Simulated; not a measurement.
# What HF and r²SCAN cost for C6H5NO

C6H5NO (SMILES N#CC1=CC(O)C=C1) has 13 atoms, and is taken here as neutral and with spin multiplicity 1. A run at the r²SCAN-D4/def2-SVP level (137 basis functions) took 2.6 s, on 2 threads of an Intel Xeon at 2.7 GHz. Every run below took under ten seconds.

Neighbour distances include: C–O 1.40 Å, C–N 1.15 Å, C–C 1.33 to 1.51 Å, O–H 0.96 Å. Single points, computed with an electronic-structure code. Each one ran with 2 threads of an Intel Xeon at 2.7 GHz.

| Method | Basis | Energy (hartree) | HOMO–LUMO gap (eV) | Wall time | Notes |
| --- | --- | --- | --- | --- | --- |
| r²SCAN-D4 | def2-SVP (137 functions) | −361.07858 | 3.40 | 2.6 s | no search from other starts |
| HF | STO-3G (45 functions) | −354.82934 | – | 0.41 s |  |

No cost ratio is given, since the runs differ in settings.

The r²SCAN-D4/def2-SVP run was launched with `dft run input.yaml --threads 2 --pin off --max-ram 5220MiB --events-out events.jsonl --progress --plain --runs-dir runs`.

Times are wall-clock times, each measured once on a host shared with other jobs, which makes it rough. The program was a development build of December 2026, and later builds may differ in speed. Unless noted, its times include a search for a lower state from other starts. Results belong to these settings; their convergence is not shown here.
